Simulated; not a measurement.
# What r²SCAN and CCSD(T) cost for C5H7BS

C5H7BS (SMILES CC1=CB(S)C=C1) has 14 atoms, and is taken here as neutral and with spin multiplicity 1. A run at the CCSD(T)/def2-SVP level (137 basis functions) needed 24 s, on 2 threads of an Intel Xeon Platinum 8488C (Sapphire Rapids). Every run below took under a minute.

Neighbour distances include: B–S 1.79 Å, C–C 1.36 to 1.52 Å, B–C 1.57 to 1.59 Å, S–H 1.36 Å. Single points, run with an electronic-structure code. Each run used 2 threads of an Intel Xeon Platinum 8488C (Sapphire Rapids).

| Method | Basis | Energy (hartree) | Correlation energy (hartree) | Wall time | Notes |
| --- | --- | --- | --- | --- | --- |
| MP2 | def2-TZVPP (326 functions) | −616.78707 | −1.07059 | 14 s | 11 frozen orbitals |
| CCSD(T) | def2-SVP (137 functions) | −616.32127 | −0.97534 | 24 s | 11 frozen orbitals |

No cost ratio is given, since the runs differ in settings.

Another geometry was used too. Neighbour distances include: B–S 1.77 Å, C–C 1.34 to 1.49 Å, B–C 1.56 to 1.57 Å, S–H 1.33 Å. Single point, run with an electronic-structure code. Settings: def2-SVP (137 functions); no search from other starts. r²SCAN-D4 took 1.9 s on 2 threads of an Intel Xeon Platinum 8488C (Sapphire Rapids). Result: energy −617.33698 hartree, HOMO–LUMO gap 2.38 eV.

The CCSD(T)/def2-SVP run was launched with `dft run input.yaml --threads 2 --pin off --max-ram 5220MiB --events-out events.jsonl --progress --plain --runs-dir runs`.

Times are wall-clock times, each measured once on a shared host, where other jobs can slow it. The program was a development build of December 2026, and later builds may differ in speed. Unless noted, its times include a search for a lower state from other starts. Results belong to these settings; their convergence is not shown here.
